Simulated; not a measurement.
# Zr3N2 at 2 levels of theory: results, times and hardware

The system is a crystal of composition Zr3N2. A run at the r²SCAN level (5 atoms, 12×12×4 k mesh) finished in 19 s, on 1 thread of an Arm Neoverse V1.

Starting cell: 5 atoms, space group P-3m1, edges of 3.826, 3.826 and 6.045 Å, angles of 90°, 90° and 120°, 15.33 Å³ per atom. Relaxation of cell and atoms, computed with an electronic-structure code. Settings: plane waves to 420 eV with PAW; a 4×4×2 k mesh; no spin polarisation. PBE took 23 s on 1 thread of an Arm Neoverse V1. Result: relaxed volume 14.67 Å³/atom, no gap.

Another cell: 5 atoms, space group P-3m1, edges of 3.236, 3.236 and 8.024 Å, angles of 90°, 90° and 120°, 14.55 Å³ per atom. Single point with forces and stress, computed with an electronic-structure code. Settings: plane waves to 500 eV with PAW; a 12×12×4 k mesh; no spin polarisation. r²SCAN took 19 s on 1 thread of an Arm Neoverse V1. Result: no gap, pressure −0.8 GPa, largest force 0.205 eV/Å.

The r²SCAN run was launched with `dft run input.yaml --threads 1 --pin off --max-ram 2560MiB --backend cpu --events-out ev --progress --plain --runs-dir out`.

Each time is the wall time of a single run on a shared host, where other jobs can slow it. The times of the program are those of a development build of December 2026. The 4×4×2 mesh is coarse, and a denser one would cost more. The results hold for the settings shown, and need not be converged.
